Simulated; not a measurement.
# Si8NH17: results and run times by method

Si8NH17 has 26 atoms, and is taken here as neutral and with spin multiplicity 3, which need not be its ground state. A run at the PBE0-D4/def2-TZVP level (429 basis functions) took 48 s, on 4 threads of an Intel Xeon Platinum 8375C (Ice Lake). Every run below took under a minute.

Neighbour distances: Si–Si 2.35 to 2.37 Å, Si–N 1.76 Å, Si–H 1.51 Å, N–H 1.03 Å. Single points, run with an electronic-structure code. Settings: def2-TZVP (429 functions); unrestricted; no search from other starts. Each one ran with 4 threads of an Intel Xeon Platinum 8375C (Ice Lake).
- PBE-D4 (started from an earlier run): 19 s; energy −2379.65941 hartree
- PBE0-D4: 48 s; energy −2379.88576 hartree

No cost ratio is given, since the runs differ in settings.

The PBE0-D4 run was launched with `dft run in.yaml --threads 4 --pin off --events-out ev --progress --plain --max-ram 6963MiB`.

Each time is the wall time of a single run on a host shared with other jobs, which makes it rough. The times of the program are those of a development build of December 2026. Results belong to these settings; their convergence is not shown here.
